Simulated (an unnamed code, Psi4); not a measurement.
# How long does CCSD(T) take for AgBr?

AgBr has 2 atoms, and is taken here as neutral and with spin multiplicity 1. A geometry optimisation at the CCSD(T)/def2-TZVPP level (104 basis functions) needed 71 s in the unnamed code, on 8 threads of an AMD EPYC 7R13 (Zen 3).

Neighbour distances at the start: Ag–Br 2.39 Å. Geometry optimisations, run with the unnamed code. Settings: def2-TZVPP (104 functions); core potential. Each one ran with 8 threads of an AMD EPYC 7R13 (Zen 3).

| Method | Energy (hartree) | Correlation energy (hartree) | Dipole (D) | Wall time | Notes |
| --- | --- | --- | --- | --- | --- |
| PBE | −2720.81159 | – | 4.62 | 1.7 s |  |
| r²SCAN | −2721.21927 | – | 5.08 | 2.9 s |  |
| HF | −2718.59067 | – | 7.39 | 2.7 s |  |
| B3LYP | −2721.26939 | – | 5.16 | 2.7 s |  |
| PBE0 | −2720.88418 | – | 5.40 | 2.5 s |  |
| ωB97X-V | −2720.92191 | – | 5.94 | 5.8 s |  |
| MP2 | −2719.52288 | −0.93541 | – | 4.5 s | 9 frozen orbitals |
| CCSD(T) | −2719.52367 | −0.93455 | – | 71 s | 9 frozen orbitals; no search from other starts |

No ratio to PBE is drawn for the higher levels, because of different settings or possibly different numbers of steps.

Another geometry was used too. Neighbour distances: Ag–Br 2.41 Å. Single points, run with Psi4 1.11. Settings: def2-TZVPPD (113 functions); core potential.

| Method | Energy (hartree) | Correlation energy (hartree) | HOMO–LUMO gap (eV) | Dipole (D) | Notes |
| --- | --- | --- | --- | --- | --- |
| PBE | −2720.81249 | – | 2.14 | 4.76 | also forces |
| r²SCAN | −2721.21984 | – | 2.59 | 5.21 |  |
| HF | −2718.58974 | – | 9.22 | 7.04 | also forces |
| HSE06 | −2720.86451 | – | 3.31 | 5.43 |  |
| DSD-PBEP86 | −2720.20072 | – | – | – | 9 frozen orbitals; density fitting for correlation |
| MP2 | −2719.52538 | −0.93564 | – | – | 9 frozen orbitals |
| MP3 | −2719.48763 | −0.89789 | – | – | 9 frozen orbitals |
| CCSD | −2719.49806 | −0.90832 | – | – | 9 frozen orbitals |

MP2 gives 103 % of the correlation energy of CCSD.

The geometry is the same as just above. Single points, run with the unnamed code. Each one ran with 1 thread of an Arm Neoverse V1.

| Method | Basis | Energy (hartree) | Correlation energy (hartree) | HOMO–LUMO gap (eV) | Wall time | Notes |
| --- | --- | --- | --- | --- | --- | --- |
| PBE | def2-TZVPPD (113 functions) | −2720.81249 | – | 2.14 | 7.5 s | core potential |
| CCSDT(Q) | STO-3G (45 functions) | −7691.32387 | −0.08574 | – | 5.7 s | 23 frozen orbitals |

No ratio is drawn from the two times, since the runs differ in settings.

Another geometry was used too. Neighbour distances: Ag–Br 2.89 Å. The geometry need not be a minimum. Single point, computed with the unnamed code. Settings: 3-21G (62 functions). RPA@PBE (23 frozen orbitals) took 5.4 s on 1 thread of an Arm Neoverse V1. Result: energy −7734.13153 hartree, correlation energy −0.23912 hartree.

The CCSD(T)/def2-TZVPP run was launched with `dft run input.yaml --threads 8 --pin off --max-ram 14336MiB --backend cpu --events-out ev --progress --plain --runs-dir out`.

Each time is the wall time of a single run on a shared host, where other jobs can slow it. The times of the unnamed code are those of a development build of December 2026. Unless noted, its times include a search for a lower state from other starts. The results hold for the settings shown, and need not be converged.
